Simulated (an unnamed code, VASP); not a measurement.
Rb2ZrAg2Te4 at 2 levels of theory: results, times and hardware

The system is a crystal of composition Rb2ZrAg2Te4. A relaxation of the atoms at the r²SCAN level (9 atoms, 4×4×4 k mesh) finished in 5.1 min in the unnamed code, on 2 threads of an Arm Neoverse V1, building on an earlier run.

Starting cell: 9 atoms, space group C222, edges of 6.522, 8.269 and 6.532 Å, angles of 90°, 90° and 66.8°, 35.97 Å³ per atom. Relaxation of the atoms, run with the unnamed code. Further output: DOS, populations and fields on a grid. Settings: plane waves to 500 eV with PAW; a 4×4×4 k mesh; no spin polarisation; started from an earlier run. r²SCAN took 5.1 min on 2 threads of an Arm Neoverse V1. Result: gap 1.69 eV.

Another cell: 9 atoms, space group C222, edges of 6.379, 8.088 and 6.389 Å, angles of 90°, 90° and 66.8°, 33.66 Å³ per atom. Single point with forces, stress and fields on a grid, run with VASP 6.6.1. Settings: plane waves to 500 eV with PAW (Ag, Rb_sv, Te, Zr_sv); a 5×5×4 k mesh; no spin polarisation; PBE with 1 MPI rank on an Intel Xeon (Emerald Rapids). Result: gap 1.41 eV, pressure 3.6 GPa, largest force 1.011 eV/Å.

The forces show that the atoms are well away from equilibrium.

The r²SCAN run was launched with:
    dft run input.yaml --threads 2 --pin off --max-ram 2560MiB --backend cpu --events-out ev --progress --plain --runs-dir out

Each time is the wall time of a single run on a host shared with other jobs, which makes it rough. The times of the unnamed code are those of a development build of December 2026. Gaps are read on the k mesh, which can miss the band edges. The results hold for the settings shown, and need not be converged.
